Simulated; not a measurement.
# The cost of calculations on CoSi11N15

The system is a supercell of composition CoSi11N15 with a charge of −1 per cell. A run at the r²SCAN level (27 atoms, 1×1×1 shifted k mesh) needed 20 s, on 8 threads of an Arm Neoverse V1. Every run below took under a minute.

Cell: 27 atoms, edges of 7.663, 7.663 and 5.852 Å, angles of 90°, 90° and 120°, 11.02 Å³ per atom. Single points with forces, computed with an electronic-structure code. Settings: a 1×1×1 shifted k mesh; spin-polarised; total moment held. Each run used 8 threads of an Arm Neoverse V1.

| Method | Basis | Gap (eV) | Largest force (eV/Å) | Net moment (μB) | Wall time |
| --- | --- | --- | --- | --- | --- |
| LDA | PAW (an earlier set), 420 eV | 0.17 | 0.292 | 1.00 | 26 s |
| PBE | PAW (an earlier set), 550 eV | 0.47 | 0.009 | 1.00 | 16 s |
| r²SCAN | PAW (an earlier set), 500 eV | 0.96 | 0.515 | 1.00 | 20 s |

No ratio to PBE is drawn for r²SCAN, since the runs differ in settings.

The r²SCAN run was launched with `dft run input.yaml --threads 8 --pin off --max-ram 18841MiB --backend cpu --events-out ev --progress --plain --runs-dir out`.

Times are wall-clock times, each measured once on a host shared with other jobs, which makes it rough. The times of the program are those of a development build of December 2026. With spin, its times can include a search for a lower state. Gaps lie between the cell's highest filled and lowest empty level on the k mesh. The 1×1×1 mesh is coarse, and a denser one would cost more. Some runs may not have reached the lowest state. Results belong to these settings; their convergence is not shown here.
